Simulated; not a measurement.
# Timings for C2H6LiN: PBE, CCSD(T) and more

C2H6LiN has 10 atoms, and is taken here as neutral and with spin multiplicity 1. A run at the CCSD(T)/def2-TZVPP level (196 basis functions) took 65 s, on 2 threads of an Arm Neoverse V1. Every run below took under five minutes.

Neighbour distances include: C–N 1.29 Å, C–C 1.48 Å, Li–C 2.10 Å, N–H 1.02 to 1.06 Å. Single points, computed with an electronic-structure code. Settings: def2-TZVPP (196 functions). Each run used 2 threads of an Arm Neoverse V1.
- PBE-D4: 2.2 s; energy −141.88046 hartree
- r²SCAN-D4: 4.6 s; energy −141.98907 hartree
- B3LYP-D4: 2.4 s; energy −142.10574 hartree
- PBE0-D4: 2.7 s; energy −141.89673 hartree, HOMO–LUMO gap 4.70 eV
- ωB97M-V: 9.5 s; energy −141.99960 hartree
- CCSD(T) (3 frozen orbitals): 65 s; energy −141.77519 hartree, correlation energy −0.66813 hartree

With matching settings and hardware, r²SCAN-D4 took about 2.1 times as long as PBE-D4, ωB97M-V about 4.3 times and CCSD(T) about 29 times.

The CCSD(T) run was launched with `dft run in.yaml --threads 2 --pin off --events-out ev --progress --plain --max-ram 4352MiB`.

Times are wall-clock times, each measured once on a host shared with other jobs, which makes it rough. The times of the program are those of a development build of December 2026. Unless noted, its times include a search for a lower state from other starts. The results hold for the settings shown, and need not be converged.
